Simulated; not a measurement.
# What r²SCAN and CCSD(T) cost for CH4F4GeSi

CH4F4GeSi (SMILES F[SiH]([GeH3])C(F)(F)F) has 11 atoms, and is taken here as neutral and with spin multiplicity 1. A run at the CCSD(T)/def2-SVP level (140 basis functions) needed 18 s, on 2 threads of an Intel Xeon 6975P-C (Granite Rapids). Every run below took under a minute.

Neighbour distances include: Ge–Si 2.39 Å, Si–F 1.64 Å, Si–C 1.94 Å, C–F 1.35 to 1.37 Å. Single points, computed with an electronic-structure code. Each run used 2 threads of an Intel Xeon 6975P-C (Granite Rapids).
- MP2 (def2-TZVPP, 301 functions; 19 frozen orbitals): 12 s; energy −2804.04728 hartree, correlation energy −1.53068 hartree
- CCSD(T) (def2-SVP, 140 functions; 19 frozen orbitals): 18 s; energy −2802.84861 hartree, correlation energy −1.25443 hartree

No cost ratio is given, since the runs differ in settings.

Another geometry was used too. Neighbour distances include: Ge–Si 2.32 Å, Si–F 1.60 Å, Si–C 1.94 Å, C–F 1.34 to 1.35 Å. Single point, computed with an electronic-structure code. Settings: def2-SVP (140 functions); no search from other starts. r²SCAN-D4 took 1.6 s on 2 threads of an Intel Xeon 6975P-C (Granite Rapids). Result: energy −2805.51804 hartree, HOMO–LUMO gap 6.47 eV.

The CCSD(T)/def2-SVP run was launched with `dft run input.yaml --threads 2 --pin off --max-ram 5220MiB --events-out events.jsonl --progress --plain --runs-dir runs`.

Times are wall-clock times, each measured once on a shared host, where other jobs can slow it. The times of the program are those of a development build of December 2026. Unless noted, its times include a search for a lower state from other starts. Results belong to these settings; their convergence is not shown here.
